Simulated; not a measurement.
# CH2KLiN at 2 levels of theory: results, times and hardware

CH2KLiN has 6 atoms, and is taken here with a charge of −1 and with spin multiplicity 1. A run at the r²SCAN-D4/def2-SVPD level (95 basis functions) needed 4.2 s, on 1 thread of an Arm Neoverse V1. Every run below took under ten seconds.

Neighbour distances include: K–N 3.07 Å, K–C 2.65 Å, K–Li 3.14 Å, C–N 1.17 Å. Single points, computed with an electronic-structure code. Each run used 1 thread of an Arm Neoverse V1.

| Method | Basis | Energy (hartree) | Wall time | Notes |
| --- | --- | --- | --- | --- |
| r²SCAN-D4 | def2-SVPD (95 functions) | −701.22510 | 4.2 s | no search from other starts |
| HF | STO-3G (30 functions) | −692.56399 | 0.18 s |  |

No cost ratio is given, since the runs differ in settings.

The r²SCAN-D4/def2-SVPD run was launched with `dft run input.yaml --threads 1 --pin off --max-ram 2610MiB --events-out events.jsonl --progress --plain --runs-dir runs`.

Each time is the wall time of a single run on a host shared with other jobs, which makes it rough. The times of the program are those of a development build of December 2026. Unless noted, its times include a search for a lower state from other starts. The results hold for the settings shown, and need not be converged.
